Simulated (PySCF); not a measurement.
# How long does PBE0 take for C4H12AlN?

C4H12AlN (SMILES [NH3+][AlH2-][CH]1CCC1) has 18 atoms, and is taken here as neutral and with spin multiplicity 1. A TDDFT calculation at the PBE0/def2-SVPD level (220 basis functions) took 40 s in PySCF, on 1 thread of an Arm Neoverse V2. Every run below took under a minute.

Neighbour distances include: Al–N 2.06 Å, Al–C 2.02 Å, C–C 1.53 to 1.55 Å, Al–H 1.57 Å. TDDFT calculations with polarisability, computed with PySCF 2.14.0 (with in-house routines). Settings: def2-SVPD (220 functions); density fitting. Each run used 1 thread of an Arm Neoverse V2.
- KT2 (3 singlets and 2 triplets; continuum solvent, acetone): 28 s; lowest singlet excitation 4.94 eV, HOMO–LUMO gap 4.90 eV
- PBE0 (6 singlets and 2 triplets; also fields on a grid): 40 s; lowest singlet excitation 4.94 eV, HOMO–LUMO gap 5.90 eV

No ratio is drawn from the two times, since the runs differ in settings.

Each time is the wall time of a single run on a host shared with other jobs, which makes it rough. The results hold for the settings shown, and need not be converged.
